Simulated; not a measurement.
# The cost of calculations on TiSiH6O4

TiSiH6O4 has 12 atoms, and is taken here as neutral and with spin multiplicity 1. A run at the ωB97M-V/def2-TZVPP level (314 basis functions) finished in 7.4 s, on 8 threads of an Intel Xeon Platinum 8375C (Ice Lake). Every run below took under ten seconds.

Neighbour distances include: Ti–Si 3.09 Å, Ti–O 1.73 to 1.76 Å, Si–O 1.60 Å, Si–H 1.47 to 1.48 Å. Single points, run with an electronic-structure code. Hardware for each run: 2 threads of an Arm Neoverse V1.
- r²SCAN-D4 (def2-SVP, 135 functions; no search from other starts): 5.1 s; energy −1443.08771 hartree, HOMO–LUMO gap 5.72 eV
- HF (STO-3G, 53 functions): 0.46 s; energy −1424.62307 hartree

No cost ratio is given, since the runs differ in settings.

Another geometry was used too. Neighbour distances include: Ti–Si 3.05 Å, Ti–O 1.72 to 1.76 Å, Si–O 1.60 Å, Si–H 1.47 to 1.49 Å. Single point with forces, computed with an electronic-structure code. Settings: def2-TZVPP (314 functions). ωB97M-V took 7.4 s on 8 threads of an Intel Xeon Platinum 8375C (Ice Lake). Result: energy −1443.68621 hartree, dipole 1.92 D.

The ωB97M-V/def2-TZVPP run was launched with `dft run input.yaml --threads 8 --pin off --max-ram 18432MiB --backend cpu --events-out ev --progress --plain --runs-dir out`.

Each time is the wall time of a single run on a shared host, where other jobs can slow it. The times of the program are those of a development build of December 2026. Unless noted, its times include a search for a lower state from other starts. The results hold for the settings shown, and need not be converged.
